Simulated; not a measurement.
Timings for HfSiNH7O3: PBE, PBE0 and more

HfSiNH7O3 has 13 atoms, and is taken here with a charge of −1 and with spin multiplicity 2. A run at the PBE0-D4/def2-TZVPD level (306 basis functions) took 22 s, on 4 threads of an Intel Xeon Platinum 8259CL (Cascade Lake). Every run below took under a minute.

Neighbour distances include: Hf–Si 3.41 Å, Hf–O 1.93 Å, Hf–N 2.07 Å, Si–N 1.73 Å. Single points, computed with an electronic-structure code. Settings: def2-TZVPD (306 functions); unrestricted; no search from other starts; core potential. Hardware for each run: 4 threads of an Intel Xeon Platinum 8259CL (Cascade Lake).

Method     Energy (hartree)  Wall time  Notes
PBE-D4     −622.10983        13 s       started from an earlier run
r²SCAN-D4  −622.39428        34 s       started from an earlier run
PBE0-D4    −622.09698        22 s

No ratio to PBE-D4 is drawn for r²SCAN-D4 or PBE0-D4, because of different settings or a start from an earlier run. The highest filled level lies above zero in at least one run, where the extra charge is then held only by the finite basis.

The PBE0-D4 run was launched with:
    dft run in.yaml --threads 4 --pin off --events-out ev --progress --plain --max-ram 8704MiB

Each time is the wall time of a single run on a host shared with other jobs, which makes it rough. The times of the program are those of a development build of December 2026. The results hold for the settings shown, and need not be converged.
